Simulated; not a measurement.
# The cost of calculations on LiMgAg2

The system is a crystal of composition LiMgAg2. A relaxation of cell and atoms at the r²SCAN level (4 atoms, 12×12×12 k mesh) took 76 s, on 1 thread of an Arm Neoverse V1. Every run below took under five minutes.

Starting cell: 4 atoms, space group Fm-3m, edges of 4.560 Å, angles of 60°, 16.76 Å³ per atom. Relaxations of cell and atoms, computed with an electronic-structure code. Settings: a 12×12×12 k mesh; no spin polarisation.

| Method | Basis | Relaxed volume (Å³/atom) | Gap (eV) | Wall time | Hardware |
| --- | --- | --- | --- | --- | --- |
| PBE | PAW, 420 eV | 17.46 | none | 27 s | 1 thread, Arm Neoverse V2 |
| r²SCAN | PAW, 500 eV | 16.92 | none | 76 s | 1 thread, Arm Neoverse V1 |

No ratio is drawn from the two times, since the runs differ in hardware and settings.

The r²SCAN run was launched with `dft run input.yaml --threads 1 --pin off --max-ram 2560MiB --backend cpu --events-out ev --progress --plain --runs-dir out`.

Times are wall-clock times, each measured once on a shared host, where other jobs can slow it. The program was a development build of December 2026, and later builds may differ in speed. The results hold for the settings shown, and need not be converged.
